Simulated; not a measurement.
# ZnH2Se at 6 levels of theory: results, times and hardware

ZnH2Se has 4 atoms, and is taken here as neutral and with spin multiplicity 1. A run at the CCSD(T)/def2-TZVPP level (140 basis functions) took 8.0 s, on 2 threads of an Arm Neoverse V2. Every run below took under ten seconds.

Neighbour distances: Zn–Se 2.30 Å, Se–H 1.47 Å, Zn–H 1.54 Å. Single points, run with an electronic-structure code. Settings: def2-TZVPP (140 functions). Each one ran with 2 threads of an Arm Neoverse V2.
- PBE-D4: 1.4 s; energy −4181.54544 hartree
- r²SCAN-D4: 3.3 s; energy −4182.14958 hartree
- B3LYP-D4: 2.2 s; energy −4182.26936 hartree
- PBE0-D4: 2.0 s; energy −4181.64196 hartree, HOMO–LUMO gap 6.12 eV
- ωB97M-V: 6.5 s; energy −4181.93563 hartree
- CCSD(T) (18 frozen orbitals): 8.0 s; energy −4179.61338 hartree, correlation energy −0.77691 hartree

With matching settings and hardware, r²SCAN-D4 took about 2.4 times as long as PBE-D4, ωB97M-V about 4.7 times and CCSD(T) about 5.7 times.

The CCSD(T) run was launched with `dft run in.yaml --threads 2 --pin off --events-out ev --progress --plain --max-ram 4352MiB`.

Each time is the wall time of a single run on a host shared with other jobs, which makes it rough. The program was a development build of December 2026, and later builds may differ in speed. Unless noted, its times include a search for a lower state from other starts. Results belong to these settings; their convergence is not shown here.
